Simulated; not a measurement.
# How long does CCSD(T) take for C3H6FGaO?

C3H6FGaO (SMILES [CH3][Ga]([F])[CH2]C=O) has 12 atoms, and is taken here as neutral and with spin multiplicity 1. A run at the CCSD(T)/def2-SVP level (132 basis functions) took 76 s, on 2 threads of an AMD EPYC (Zen 3). Every run below took under five minutes.

Neighbour distances include: Ga–F 1.78 Å, Ga–C 1.97 to 2.02 Å, C–O 1.23 Å, C–C 1.49 Å. Single points, computed with an electronic-structure code. Each one ran with 2 threads of an AMD EPYC (Zen 3).
- MP2 (def2-TZVPP, 287 functions; 14 frozen orbitals): 25 s; energy −2216.03395 hartree, correlation energy −1.21380 hartree
- CCSD(T) (def2-SVP, 132 functions; 14 frozen orbitals): 76 s; energy −2215.27688 hartree, correlation energy −1.05396 hartree

No ratio is drawn from the two times, since the runs differ in settings.

The CCSD(T)/def2-SVP run was launched with `dft run input.yaml --threads 2 --pin off --max-ram 5220MiB --events-out events.jsonl --progress --plain --runs-dir runs`.

Times are wall-clock times, each measured once on a shared host, where other jobs can slow it. The program was a development build of December 2026, and later builds may differ in speed. Unless noted, its times include a search for a lower state from other starts. The results hold for the settings shown, and need not be converged.
